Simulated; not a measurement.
# How long does CCSDT(Q) take for SiHO2?

SiHO2 has 4 atoms, and is taken here with a charge of +1 and with spin multiplicity 1. A run at the CCSDT(Q)/cc-pVDZ level (51 basis functions) took 24 s, on 1 thread of an Arm Neoverse V2. Every run below took under a minute.

Neighbour distances: Si–O 1.52 to 1.63 Å, O–H 0.96 Å. Single points, computed with an electronic-structure code.

| Method | Basis | Energy (hartree) | Correlation energy (hartree) | Wall time | Hardware | Notes |
| --- | --- | --- | --- | --- | --- | --- |
| PBE | cc-pVTZ (108 functions) | −439.95754 | – | 7.5 s | 1 thread, AMD EPYC 7R13 (Zen 3) | unrestricted |
| r²SCAN | cc-pVTZ (108 functions) | −440.15602 | – | 8.5 s | 1 thread, AMD EPYC 7R13 (Zen 3) | unrestricted; also forces |
| HF | cc-pVTZ (108 functions) | −438.99854 | – | 10 s | 1 thread, AMD EPYC 7R13 (Zen 3) | unrestricted |
| B3LYP | cc-pVTZ (108 functions) | −440.26834 | – | 8.0 s | 1 thread, AMD EPYC 7R13 (Zen 3) | unrestricted |
| BHLYP | cc-pVTZ (108 functions) | −440.17364 | – | 13 s | 1 thread, AMD EPYC 7R13 (Zen 3) | unrestricted |
| PBE0 | cc-pVTZ (108 functions) | −439.96434 | – | 6.5 s | 1 thread, AMD EPYC 7R13 (Zen 3) | unrestricted; also forces |
| B2PLYP | cc-pVTZ (108 functions) | −440.03549 | – | 14 s | 1 thread, AMD EPYC 7R13 (Zen 3) | 7 frozen orbitals; unrestricted |
| MP2 | cc-pVDZ (51 functions) | −439.34184 | −0.47604 | 0.57 s | 1 thread, Arm Neoverse V2 | 7 frozen orbitals |
| RPA@PBE | cc-pVTZ (108 functions) | −439.79988 | −0.89504 | 13 s | 1 thread, AMD EPYC 7R13 (Zen 3) | 7 frozen orbitals; unrestricted |
| CCSD(T) | STO-3G (20 functions) | −433.76918 | −0.16057 | 1.3 s | 1 thread, Arm Neoverse V2 | 7 frozen orbitals; unrestricted |
| CCSD(T) | def2-TZVPP (118 functions) | −439.56886 | −0.60979 | 7.0 s | 1 × NVIDIA H100 + 2 threads, AMD EPYC 7R13 (Zen 3) | 7 frozen orbitals |
| CCSDT(Q) | cc-pVDZ (51 functions) | −439.36625 | −0.50045 | 24 s | 1 thread, Arm Neoverse V2 | 7 frozen orbitals |

No ratio to PBE/cc-pVTZ is drawn for the higher levels, because of different hardware or settings or searches for a lower state. ⟨S²⟩ of the unrestricted determinant reaches 0.88, against 0.00 for a pure spin state. The T1 diagnostic reaches 0.096, so coupled cluster is less dependable here than usual.

The CCSDT(Q)/cc-pVDZ run was launched with `dft run in.yaml --threads 1 --pin off --events-out ev --progress --plain --max-ram 2393MiB`.

Times are wall-clock times, each measured once on a host shared with other jobs, which makes it rough. Other jobs may have used the GPU too. The program was a development build of December 2026, and later builds may differ in speed. Unless noted, its times include a search for a lower state from other starts. The results hold for the settings shown, and need not be converged.
